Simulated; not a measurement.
# The cost of calculations on WB16N18

The system is a supercell of composition WB16N18 with a charge of −1 per cell. A run at the HSE06 level (35 atoms, 1×1×1 shifted k mesh) needed 38 s, on one NVIDIA H100 GPU and 2 threads of an AMD EPYC 7R13 (Zen 3), building on an earlier run. Every run below took under a minute.

Cell: 35 atoms, edges of 7.465, 7.465 and 6.495 Å, angles of 90°, 90° and 120°, 8.96 Å³ per atom. Single points with forces, computed with an electronic-structure code. Settings: a 1×1×1 shifted k mesh; spin-polarised; total moment held. Hardware for each run: one NVIDIA H100 GPU and 2 threads of an AMD EPYC 7R13 (Zen 3).

| Method | Basis | Gap (eV) | Largest force (eV/Å) | Net moment (μB) | Wall time | Notes |
| --- | --- | --- | --- | --- | --- | --- |
| PBE | PAW (an earlier set), 550 eV | 0.95 | 0.041 | 1.00 | 18 s |  |
| r²SCAN | PAW (an earlier set), 500 eV | 1.35 | 0.648 | 1.00 | 23 s |  |
| HSE06 | PAW (an earlier set), 420 eV | 2.19 | 0.977 | 1.00 | 38 s | started from an earlier run; also populations, field gradients and analysis of states |

No ratio to PBE is drawn for r²SCAN or HSE06, since the runs differ in settings.

Times are wall-clock times, each measured once on a shared host, where other jobs can slow it. Other jobs may have used the GPU too. The program was a development build of December 2026, and later builds may differ in speed. With spin, its times can include a search for a lower state. Gaps lie between the cell's highest filled and lowest empty level on the k mesh. The 1×1×1 mesh is coarse, and a denser one would cost more. The results hold for the settings shown, and need not be converged.
